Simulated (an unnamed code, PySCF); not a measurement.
CH4N at 14 levels of theory: results, times and hardware

CH4N has 6 atoms, and is taken here with a charge of +1 and with spin multiplicity 3, which need not be its ground state. A run at the CCSDT(Q)/cc-pVDZ level (48 basis functions) finished in 46 s in the unnamed code, on 1 thread of an Arm Neoverse V1.

Neighbour distances: C–N 1.39 Å, N–H 1.01 Å, C–H 1.08 Å. Single points, run with the unnamed code. Settings: unrestricted. Each run used 1 thread of an Arm Neoverse V1.

Method    Basis                   Energy (hartree)  Correlation energy (hartree)  Wall time  Notes
LDA       cc-pVDZ (48 functions)  −93.91922         –                             2.6 s
PBE       cc-pVDZ (48 functions)  −94.66086         –                             2.4 s
r²SCAN    cc-pVDZ (48 functions)  −94.74158         –                             3.7 s
HF        cc-pVDZ (48 functions)  −94.25590         –                             0.39 s
B3LYP     cc-pVDZ (48 functions)  −94.79210         –                             2.0 s
PBE0      cc-pVDZ (48 functions)  −94.68222         –                             1.9 s
ωB97M-V   cc-pVDZ (48 functions)  −94.73495         –                             8.5 s
B2PLYP    cc-pVDZ (48 functions)  −94.68950         –                             2.4 s      2 frozen orbitals
MP2       cc-pVDZ (48 functions)  −94.49592         −0.24002                      0.39 s     2 frozen orbitals
RPA@PBE   cc-pVDZ (48 functions)  −94.67620         −0.43088                      3.7 s      2 frozen orbitals
CCSD(T)   cc-pVDZ (48 functions)  −94.53659         −0.28069                      2.2 s      2 frozen orbitals
CCSDT     STO-3G (14 functions)   −93.20697         −0.09919                      0.81 s     2 frozen orbitals
CCSDT(Q)  cc-pVDZ (48 functions)  −94.53754         −0.28164                      46 s       2 frozen orbitals

No ratio to PBE/cc-pVDZ is drawn for the higher levels, because of different settings or searches for a lower state. CCSDT(Q)/cc-pVDZ lies 0.95 millihartree below CCSD(T)/cc-pVDZ.

Another geometry was used too. Neighbour distances: C–N 1.38 Å, N–H 1.01 Å, C–H 1.09 Å. Single points, computed with PySCF 2.14.0 (with in-house routines). Settings: ma-def2-TZVP (94 functions); unrestricted.

Method       Energy (hartree)  Correlation energy (hartree)  Hardware                   Notes
HF           −94.28649         –                             1 thread, Arm Neoverse V2  density fitting
PBE0-D3(BJ)  −94.71653         –                             1 thread, Arm Neoverse V1  density fitting
MP2          −94.57852         −0.29203                      1 thread, Arm Neoverse V2  2 frozen orbitals
CCSD(T)      −94.62105         −0.33455                      1 thread, Arm Neoverse V2  2 frozen orbitals

No ratio to HF is drawn for PBE0-D3(BJ), MP2 or CCSD(T), since the runs differ in hardware or settings. MP2 gives 87 % of the correlation energy of CCSD(T).

The CCSDT(Q)/cc-pVDZ run was launched with:
    dft run in.yaml --threads 1 --pin off --events-out ev --progress --plain --max-ram 2393MiB

Each time is the wall time of a single run on a shared host, where other jobs can slow it. The unnamed code was a development build of December 2026, and later builds may differ in speed. Unless noted, its times include a search for a lower state from other starts. Results belong to these settings; their convergence is not shown here.
